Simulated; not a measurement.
# Timings for AlSi2H5: HF and r²SCAN

AlSi2H5 (SMILES [AlH3-][Si+]=[SiH2]) has 8 atoms, and is taken here as neutral and with spin multiplicity 1. A run at the r²SCAN-D4/def2-SVP level (79 basis functions) took 3.3 s, on 1 thread of an Intel Xeon at 2.5 GHz (Skylake/Cascade Lake). Every run below took under ten seconds.

Neighbour distances: Si–Si 2.21 Å, Al–Si 2.51 Å, Si–H 1.47 to 1.48 Å, Al–H 1.58 to 1.59 Å. Single points, computed with an electronic-structure code. Each one ran with 1 thread of an Intel Xeon at 2.5 GHz (Skylake/Cascade Lake).

| Method | Basis | Energy (hartree) | Wall time | Notes |
| --- | --- | --- | --- | --- |
| r²SCAN-D4 | def2-SVP (79 functions) | −823.93138 | 3.3 s | no search from other starts |
| HF | STO-3G (32 functions) | −812.92115 | 0.50 s |  |

No cost ratio is given, since the runs differ in settings.

The r²SCAN-D4/def2-SVP run was launched with `dft run input.yaml --threads 1 --pin off --max-ram 2610MiB --events-out events.jsonl --progress --plain --runs-dir runs`.

Times are wall-clock times, each measured once on a shared host, where other jobs can slow it. The times of the program are those of a development build of December 2026. Unless noted, its times include a search for a lower state from other starts. Results belong to these settings; their convergence is not shown here.
